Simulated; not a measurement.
# What PBE and HSE06 cost for Mg30Ga2O32

The system is a supercell of composition Mg30Ga2O32. A run at the HSE06 level (64 atoms, 1×1×1 shifted k mesh) needed 17 s, on one NVIDIA GB300 GPU and 8 threads of an Arm Neoverse V2. Every run below took under a minute.

Cell: 64 atoms, edges of 8.429 Å, angles of 90°, 9.36 Å³ per atom. Single points with forces, populations and analysis of states, run with an electronic-structure code. Settings: a 1×1×1 shifted k mesh; no spin polarisation; symmetry off.

| Method | Basis | Gap (eV) | Largest force (eV/Å) | Wall time | Hardware |
| --- | --- | --- | --- | --- | --- |
| LDA | PAW, 420 eV | 1.48 | 0.108 | 2.7 s | 1 × NVIDIA H100 + 2 threads, AMD EPYC 7R13 (Zen 3) |
| PBE | PAW, 420 eV | 1.53 | 0.127 | 3.2 s | 1 × NVIDIA H100 + 2 threads, AMD EPYC 7R13 (Zen 3) |
| r²SCAN | PAW, 500 eV | 1.81 | 0.221 | 4.7 s | 1 × NVIDIA H100 + 2 threads, AMD EPYC 7R13 (Zen 3) |
| HSE06 | PAW, 420 eV | 2.46 | 0.232 | 17 s | 1 × NVIDIA GB300 + 8 threads, Arm Neoverse V2 |
| PBE0 | PAW, 420 eV | 3.21 | 0.246 | 19 s | 1 × NVIDIA H100 + 2 threads, AMD EPYC 7R13 (Zen 3) |

No ratio to PBE is drawn for r²SCAN, HSE06 or PBE0, because of different hardware or settings or a GPU on a shared host. From PBE to HSE06 the gap goes from 1.53 to 2.46 eV.

The HSE06 run was launched with `dft run in.yaml --threads 8 --pin off --max-ram 118750MiB --runs-dir r --events-out ev --progress --plain --backend cuda --devices 0,`.

Each time is the wall time of a single run on a host shared with other jobs, which makes it rough. Other jobs may have used the GPU too. The times of the program are those of a development build of December 2026. Gaps lie between the cell's highest filled and lowest empty level on the k mesh. The 1×1×1 mesh is coarse, and a denser one would cost more. Results belong to these settings; their convergence is not shown here.
